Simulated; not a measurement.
# Timings for CH4BNSi: PBE, CCSD(T) and more

CH4BNSi has 8 atoms, and is taken here as neutral and with spin multiplicity 1. A run at the CCSD(T)/def2-TZVPP level (191 basis functions) needed 46 s, on 2 threads of an Arm Neoverse V1.

Neighbour distances include: Si–C 1.78 Å, B–Si 2.09 Å, C–N 1.34 Å, B–C 1.46 Å. Single points, run with an electronic-structure code. Settings: def2-TZVPP (191 functions). Each run used 2 threads of an Arm Neoverse V1.

| Method | Energy (hartree) | Correlation energy (hartree) | HOMO–LUMO gap (eV) | Wall time | Notes |
| --- | --- | --- | --- | --- | --- |
| PBE-D4 | −409.31023 | – | – | 1.9 s |  |
| r²SCAN-D4 | −409.50977 | – | – | 4.1 s |  |
| B3LYP-D4 | −409.64428 | – | – | 3.2 s |  |
| PBE0-D4 | −409.34451 | – | 5.05 | 3.0 s |  |
| ωB97M-V | −409.53694 | – | – | 9.0 s |  |
| CCSD(T) | −408.89060 | −0.64270 | – | 46 s | 8 frozen orbitals |

At the same numerical settings on the same kind of machine, r²SCAN-D4 took about 2.1 times as long as PBE-D4, ωB97M-V about 4.6 times and CCSD(T) about 24 times.

The CCSD(T) run was launched with `dft run in.yaml --threads 2 --pin off --events-out ev --progress --plain --max-ram 4352MiB`.

Each time is the wall time of a single run on a shared host, where other jobs can slow it. The times of the program are those of a development build of December 2026. Unless noted, its times include a search for a lower state from other starts. Results belong to these settings; their convergence is not shown here.
